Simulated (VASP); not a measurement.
# Timings for MgVFeP4O14: PBE and r²SCAN

The system is a periodic cell of composition MgVFeP4O14. A run at the r²SCAN level (21 atoms, 4×3×3 k mesh) took 2.4 h in VASP, with 1 MPI rank on an Intel Xeon (Emerald Rapids).

Cell: 21 atoms, space group P1, edges of 4.999, 6.886 and 8.212 Å, angles of 93.1°, 92.6° and 106.9°, 12.84 Å³ per atom. Single points with forces, stress, populations and field gradients, computed with VASP 6.6.1. Settings: a 4×3×3 k mesh; spin-polarised. Hardware for each run: 1 MPI rank on an Intel Xeon (Emerald Rapids).

| Method | Basis | Gap (eV) | Pressure (GPa) | Largest force (eV/Å) | Net moment (μB) | Wall time | Notes |
| --- | --- | --- | --- | --- | --- | --- | --- |
| PBE+U | PAW (Fe, Mg, O, P, V_sv), 520 eV | 1.39 | −0.3 | 0.178 | 3.00 | 55 min | U = 4 eV on Fe, 3.1 eV on V |
| r²SCAN | PAW (Fe, Mg, O, P, V_sv), 580 eV | 0.24 | −6.5 | 0.635 | 7.00 | 2.4 h |  |

No ratio is drawn from the two times, since the runs differ in settings. The time of r²SCAN includes a first step with PBE, which took 59 min.

Each step of the r²SCAN run was launched with `mpirun -np 1 vasp_std > vasp.out`.

Times are wall-clock times, each measured once on a shared host, where other jobs can slow it. Gaps are read on the k mesh, which can miss the band edges. Results belong to these settings; their convergence is not shown here.
